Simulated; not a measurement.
The cost of calculations on Ga2O2

Ga2O2 has 4 atoms, and is taken here with a charge of −1 and with spin multiplicity 2. A run at the PBE0-D4/def2-TZVPD level (188 basis functions) took 14 s, on 4 threads of an Arm Neoverse V2, building on an earlier run. Every run below took under a minute.

Neighbour distances: Ga–O 1.67 to 1.84 Å. Single points, computed with an electronic-structure code. Settings: def2-TZVPD (188 functions); unrestricted; no search from other starts; started from an earlier run. Each run used 4 threads of an Arm Neoverse V2.

Method     Energy (hartree)  Wall time
PBE-D4     −3999.57258       6.5 s
r²SCAN-D4  −4000.19697       20 s
PBE0-D4    −3999.61786       14 s

No ratio to PBE-D4 is drawn for r²SCAN-D4 or PBE0-D4, because of a start from an earlier run. The highest filled level lies above zero in at least one run, where the extra charge is then held only by the finite basis.

The PBE0-D4 run was launched with:
    dft run in.yaml --threads 4 --pin off --events-out ev --progress --plain --max-ram 3916MiB

Times are wall-clock times, each measured once on a host shared with other jobs, which makes it rough. The times of the program are those of a development build of December 2026. The results hold for the settings shown, and need not be converged.
